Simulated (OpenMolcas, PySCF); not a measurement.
# PF3 at 9 levels of theory: results, times and hardware

PF3 (SMILES FP(F)F) has 4 atoms, and is taken here as neutral and with spin multiplicity 3, which need not be its ground state. A run at the CCSD(T)/STO-6G level (24 basis functions) finished in 1.1 s in PySCF, on 1 thread of an Arm Neoverse V2.

Neighbour distances: P–F 1.60 Å. Single points, computed with PySCF 2.14.0. Settings: STO-6G (24 functions); unrestricted. Hardware for each run: 1 thread of an Arm Neoverse V2.

| Method | Energy (hartree) | Correlation energy (hartree) | Dipole (D) | Wall time | Notes |
| --- | --- | --- | --- | --- | --- |
| PBE | −637.37734 | – | 0.70 | 11 s |  |
| r²SCAN | −637.75410 | – | 0.95 | 16 s |  |
| B3LYP | −637.80077 | – | 1.02 | 12 s |  |
| M06-2X | −637.70113 | – | 1.32 | 16 s |  |
| PBE0 | −637.45231 | – | 1.08 | 12 s |  |
| B2PLYP | −637.32587 | – | – | 11 s | 8 frozen orbitals |
| MP2 | −636.20036 | −0.06609 | – | 0.90 s | 8 frozen orbitals |
| CCSD(T) | −636.23466 | −0.10040 | – | 1.1 s | 8 frozen orbitals |

On like hardware and at like settings, r²SCAN took about 1.4 times as long as PBE, PBE0 about as long and B2PLYP about as long. No ratio to PBE is drawn for MP2 or CCSD(T), because of a very short run. MP2 gives 66 % of the correlation energy of CCSD(T).

Another geometry was used too. Neighbour distances: P–F 1.57 Å. Single points, run with OpenMolcas 26.06. Settings: STO-3G (24 functions); unrestricted. Hardware for each run: 1 thread of an Arm Neoverse V1.

| Method | Energy (hartree) | Dipole (D) |
| --- | --- | --- |
| PBE | −631.90789 | 0.82 |
| r²SCAN | −632.27361 | 0.68 |
| HF | −630.70621 | 1.65 |
| PBE0 | −631.99715 | 0.80 |

The CCSD(T)/STO-6G run was launched with `OMP_NUM_THREADS=1 python input.py`.

Times are wall-clock times, each measured once on a shared host, where other jobs can slow it. The results hold for the settings shown, and need not be converged.
